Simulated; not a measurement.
# Timings for GaGe: PBE, full CI and more

GaGe has 2 atoms, and is taken here as neutral and with spin multiplicity 2. A run at the full CI/cc-pVDZ level (54 basis functions) needed 3.3 min, on 1 thread of an AMD EPYC 7B13 (Zen 3). Every run below took under five minutes.

Neighbour distances: Ga–Ge 2.47 Å. Single points, computed with an electronic-structure code. Settings: cc-pVDZ (54 functions). Hardware for each run: 1 thread of an AMD EPYC 7B13 (Zen 3).

| Method | Energy (hartree) | Correlation energy (hartree) | Wall time | Notes |
| --- | --- | --- | --- | --- |
| BLYP | −4001.88115 | – | 14 s | unrestricted |
| PBE | −4001.13710 | – | 13 s | unrestricted |
| r²SCAN | −4001.71453 | – | 34 s | unrestricted |
| HF | −3998.52468 | – | 11 s | unrestricted |
| B3LYP | −4001.83857 | – | 17 s | unrestricted |
| PBE0 | −4001.22488 | – | 12 s | unrestricted |
| ωB97M-V | −4001.52235 | – | 42 s | unrestricted |
| B2PLYP | −4000.90544 | – | 13 s | 28 frozen orbitals; unrestricted |
| MP2 | −3998.60723 | −0.08255 | 18 s | 28 frozen orbitals; unrestricted |
| RPA@PBE | −3998.68902 | −0.20073 | 15 s | 28 frozen orbitals; unrestricted |
| BCCD | −3998.61451 | −0.12584 | 29 s | 28 frozen orbitals; restricted open-shell |
| full CI | −3998.63037 | – | 3.3 min | 28 frozen orbitals; restricted open-shell |

No ratio to PBE is drawn for the higher levels, because of different settings or searches for a lower state. ⟨S²⟩ of the unrestricted determinant reaches 1.82, against 0.75 for a pure spin state.

The full CI run was launched with `dft run in.yaml --threads 1 --pin off --events-out ev --progress --plain --max-ram 2393MiB`.

Times are wall-clock times, each measured once on a host shared with other jobs, which makes it rough. The program was a development build of December 2026, and later builds may differ in speed. Unless noted, its times include a search for a lower state from other starts. Results belong to these settings; their convergence is not shown here.
